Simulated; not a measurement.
The cost of calculations on C3H4LiN

C3H4LiN has 9 atoms, and is taken here as neutral and with spin multiplicity 1. A run at the CCSD(T)/def2-TZVPP level (199 basis functions) took 77 s, on 2 threads of an Arm Neoverse V2.

Neighbour distances include: C–N 1.30 Å, C–C 1.36 to 1.46 Å, Li–N 1.87 Å, Li–C 2.02 to 2.07 Å. No bond of normal length joins C3H2LiN and H2, which come within 2.14 Å. Single points, run with an electronic-structure code. Settings: def2-TZVPP (199 functions). Hardware for each run: 2 threads of an Arm Neoverse V2.

Method     Energy (hartree)  Correlation energy (hartree)  HOMO–LUMO gap (eV)  Wall time  Notes
PBE-D4     −178.71765        –                             –                   2.2 s
r²SCAN-D4  −178.84859        –                             –                   4.6 s
B3LYP-D4   −178.97543        –                             –                   2.4 s
PBE0-D4    −178.72969        –                             5.78                2.6 s
ωB97M-V    −178.87674        –                             –                   9.0 s
CCSD(T)    −178.56861        −0.78335                      –                   77 s       4 frozen orbitals

On like hardware and at like settings, r²SCAN-D4 took about 2.0 times as long as PBE-D4, ωB97M-V about 4.0 times and CCSD(T) about 34 times.

The CCSD(T) run was launched with:
    dft run in.yaml --threads 2 --pin off --events-out ev --progress --plain --max-ram 4352MiB

Each time is the wall time of a single run on a shared host, where other jobs can slow it. The program was a development build of December 2026, and later builds may differ in speed. Unless noted, its times include a search for a lower state from other starts. Results belong to these settings; their convergence is not shown here.
